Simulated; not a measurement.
# C4H2ClF3: results and run times by method

C4H2ClF3 (SMILES FC=CC(Cl)=C(F)F) has 10 atoms, and is taken here as neutral and with spin multiplicity 1. A run at the CCSD(T)/def2-SVP level (126 basis functions) needed 28 s, on 2 threads of an Intel Xeon Platinum 8488C (Sapphire Rapids).

Neighbour distances: C–Cl 1.73 Å, C–F 1.30 to 1.33 Å, C–C 1.34 to 1.45 Å, C–H 1.09 Å. Single points, computed with an electronic-structure code. Hardware for each run: 2 threads of an Intel Xeon Platinum 8488C (Sapphire Rapids).
- MP2 (def2-TZVPP, 287 functions; 12 frozen orbitals): 15 s; energy −912.13461 hartree, correlation energy −1.54873 hartree
- CCSD(T) (def2-SVP, 126 functions; 12 frozen orbitals): 28 s; energy −911.14909 hartree, correlation energy −1.27135 hartree

No cost ratio is given, since the runs differ in settings.

Another geometry was used too. Neighbour distances: C–Cl 1.73 Å, C–F 1.32 to 1.33 Å, C–C 1.33 to 1.44 Å, C–H 1.08 Å. Single point, computed with an electronic-structure code. Settings: def2-SVP (126 functions); no search from other starts. r²SCAN-D4 took 2.0 s on 2 threads of an Intel Xeon Platinum 8488C (Sapphire Rapids). Result: energy −912.56598 hartree.

The CCSD(T)/def2-SVP run was launched with `dft run input.yaml --threads 2 --pin off --max-ram 4350MiB --events-out events.jsonl --progress --plain --runs-dir runs`.

Each time is the wall time of a single run on a host shared with other jobs, which makes it rough. The program was a development build of December 2026, and later builds may differ in speed. Unless noted, its times include a search for a lower state from other starts. Results belong to these settings; their convergence is not shown here.
